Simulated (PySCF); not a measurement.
# Timings for DyH2O: PBE, B3LYP and more

DyH2O has 4 atoms, and is taken here with a charge of +3 and with spin multiplicity 1. A run at the B3LYP level (57 basis functions) took 2.0 s in PySCF, on 2 threads of an Arm Neoverse V1, building on an earlier run.

Neighbour distances: Dy–O 2.17 Å, O–H 1.00 Å. Single points with forces, computed with PySCF 2.14.0. Settings: Dy lcecp-1-SVP with ECP55, O def2-SVP, H def2-SVP (57 functions); density fitting; 9 f electrons in the core, outside the multiplicity; started from an earlier run.

| Method | Energy (hartree) | HOMO–LUMO gap (eV) | Wall time | Hardware |
| --- | --- | --- | --- | --- |
| BP86 | −112.14142 | 5.03 | 2.1 s | 2 threads, Arm Neoverse V1 |
| PBE | −112.01551 | 4.85 | 1.5 s | 2 threads, Arm Neoverse V2 |
| M06-L | −112.10916 | 5.65 | 2.6 s | 2 threads, Arm Neoverse V1 |
| HF | −111.37777 | 15.58 | 0.70 s | 2 threads, Arm Neoverse V1 |
| B3LYP | −112.10651 | 6.87 | 2.0 s | 2 threads, Arm Neoverse V1 |

No ratio to PBE is drawn for M06-L or B3LYP, since the runs differ in hardware.

The B3LYP run was launched with `OMP_NUM_THREADS=2 python run.py`.

Times are wall-clock times, each measured once on a host shared with other jobs, which makes it rough. Results belong to these settings; their convergence is not shown here.
